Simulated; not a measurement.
# The cost of calculations on CH2BFO

CH2BFO has 6 atoms, and is taken here with a charge of −1 and with spin multiplicity 2. A run at the B3LYP-D3(BJ)/pcseg-2 level (148 basis functions) needed 1.9 s, on 2 threads of an Intel Xeon Platinum 8488C (Sapphire Rapids). Every run below took under ten seconds.

Neighbour distances include: C–O 1.21 Å, B–F 1.32 Å, B–C 1.60 Å, C–H 1.12 Å. Single points, run with an electronic-structure code. Settings: unrestricted. Hardware for each run: 2 threads of an Intel Xeon Platinum 8488C (Sapphire Rapids).
- B3LYP-D3(BJ) (pcseg-2, 148 functions): 1.9 s; energy −239.38234 hartree
- r²SCAN50-D4 (ANO-RCC-VTZP, 148 functions; no search from other starts): 4.4 s; energy −239.35724 hartree

No cost ratio is given, since the runs differ in settings.

The B3LYP-D3(BJ)/pcseg-2 run was launched with `dft run in.yaml --threads 2 --pin off --events-out ev --progress --plain --max-ram 4352MiB`.

Each time is the wall time of a single run on a shared host, where other jobs can slow it. The times of the program are those of a development build of December 2026. Unless noted, its times include a search for a lower state from other starts. The results hold for the settings shown, and need not be converged.
